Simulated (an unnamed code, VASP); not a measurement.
# Timings for GaSeCl: PBEsol and r²SCAN

The system is a crystal of composition GaSeCl. A relaxation of cell and atoms at the r²SCAN+rVV10 level (6 atoms, 6×6×6 k mesh) needed 5.4 min in the unnamed code, on 2 threads of an Intel Xeon 6975P-C (Granite Rapids).

Starting cell: 6 atoms, space group R-3m, edges of 10.442 Å, angles of 24.5°, 28.80 Å³ per atom. Relaxation of cell and atoms, computed with the unnamed code. Further output: fields on a grid. Settings: plane waves to 500 eV with PAW; a 6×6×6 k mesh; no spin polarisation. r²SCAN+rVV10 took 5.4 min on 2 threads of an Intel Xeon 6975P-C (Granite Rapids). Result: relaxed volume 26.02 Å³/atom, gap 2.63 eV.

The cell is the same as at the start above. Single point with forces and stress, computed with VASP 6.6.1. Settings: plane waves to 500 eV with PAW (Cl, Ga_d, Se); a 6×6×6 k mesh; no spin polarisation; PBEsol. Result: gap 1.46 eV, pressure 0.0 GPa, largest force 0.054 eV/Å.

The r²SCAN+rVV10 run was launched with `dft run input.yaml --threads 2 --pin off --max-ram 2211MiB --backend cpu --events-out ev --progress --plain --runs-dir out`.

Each time is the wall time of a single run on a shared host, where other jobs can slow it. The unnamed code was a development build of December 2026, and later builds may differ in speed. Gaps are read on the k mesh, which can miss the band edges. The results hold for the settings shown, and need not be converged.
